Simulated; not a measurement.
# The cost of calculations on MgAl31N32

The system is a supercell of composition MgAl31N32 with a charge of +1 per cell. A run at the HSE06 level (64 atoms, 1×1×1 shifted k mesh) needed 14 s, on one NVIDIA GB200 GPU and 8 threads of an Arm Neoverse V2. Every run below took under a minute.

Cell: 64 atoms, edges of 8.755 Å, angles of 90°, 10.49 Å³ per atom. Single point with forces, populations and analysis of states, computed with an electronic-structure code. Settings: plane waves to 420 eV with PAW; a 1×1×1 shifted k mesh; spin-polarised; symmetry off. HSE06 took 14 s on one NVIDIA GB200 GPU and 8 threads of an Arm Neoverse V2. Result: gap 1.00 eV, largest force 0.510 eV/Å, net moment 2.00 μB.

At one k point in this cell, the results of HSE06 may be off. The forces show that the atoms are well away from equilibrium.

Starting cell: 64 atoms, edges of 8.755 Å, angles of 90°, 10.49 Å³ per atom. Its atoms' positions may differ from those above. Relaxation of the atoms, computed with an electronic-structure code. Further output: populations. Settings: plane waves to 420 eV with PAW; a 1×1×1 shifted k mesh; spin-polarised; symmetry off. PBEsol took 4.5 s on one NVIDIA GB200 GPU and 8 threads of an Arm Neoverse V2. Result: gap 0.24 eV, net moment 2.00 μB.

The HSE06 run was launched with `dft run in.yaml --threads 8 --pin off --max-ram 118750MiB --runs-dir r --events-out ev --progress --plain --backend cuda --devices 0, --max-vram 170GiB`.

Times are wall-clock times, each measured once on a host shared with other jobs, which makes it rough. Other jobs may have used the GPU too. The program was a development build of December 2026, and later builds may differ in speed. With spin, its times can include a search for a lower state. Gaps lie between the cell's highest filled and lowest empty level on the k mesh. The 1×1×1 mesh is coarse, and a denser one would cost more. The results hold for the settings shown, and need not be converged.
